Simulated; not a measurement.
How long does r²SCAN take for Li2CrO4?

The system is a periodic cell of composition Li2CrO4. A run at the r²SCAN level (14 atoms, 5×5×3 k mesh) took 77 s, on 1 thread of an Arm Neoverse V1. Every run below took under five minutes.

Cell: 14 atoms, space group P-1, edges of 5.170, 5.390 and 7.769 Å, angles of 83.2°, 70.9° and 65.2°, 13.26 Å³ per atom. Single points with forces, stress, populations and field gradients, computed with an electronic-structure code. Settings: a 5×5×3 k mesh; no spin polarisation. Each run used 1 thread of an Arm Neoverse V1.

Method  Basis        Gap (eV)  Pressure (GPa)  Largest force (eV/Å)  Wall time
PBE     PAW, 420 eV  2.72      −1.8            0.502                 36 s
r²SCAN  PAW, 500 eV  2.97      −5.4            1.107                 77 s

No cost ratio is given, since the runs differ in settings. The forces show that the atoms are well away from equilibrium.

The r²SCAN run was launched with:
    dft run input.yaml --threads 1 --pin off --max-ram 2560MiB --backend cpu --events-out ev --progress --plain --runs-dir out

Times are wall-clock times, each measured once on a shared host, where other jobs can slow it. The program was a development build of December 2026, and later builds may differ in speed. Gaps are read on the k mesh, which can miss the band edges. The results hold for the settings shown, and need not be converged.
